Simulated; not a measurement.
# The cost of calculations on Si3H2F2

Si3H2F2 has 7 atoms, and is taken here as neutral and with spin multiplicity 1. A run at the r²SCAN-D4/def2-SVP level (92 basis functions) took 3.3 s, on 1 thread of an Arm Neoverse V2. Every run below took under ten seconds.

Neighbour distances: Si–Si 2.31 Å, Si–F 1.66 Å, Si–H 1.50 Å. Single points, run with an electronic-structure code. Hardware for each run: 1 thread of an Arm Neoverse V2.
- r²SCAN-D4 (def2-SVP, 92 functions; no search from other starts): 3.3 s; energy −1068.75361 hartree, HOMO–LUMO gap 1.45 eV
- HF (STO-3G, 39 functions): 0.24 s; energy −1053.98608 hartree

No ratio is drawn from the two times, since the runs differ in settings.

The r²SCAN-D4/def2-SVP run was launched with `dft run input.yaml --threads 1 --pin off --max-ram 2610MiB --events-out events.jsonl --progress --plain --runs-dir runs`.

Times are wall-clock times, each measured once on a shared host, where other jobs can slow it. The program was a development build of December 2026, and later builds may differ in speed. Unless noted, its times include a search for a lower state from other starts. The results hold for the settings shown, and need not be converged.
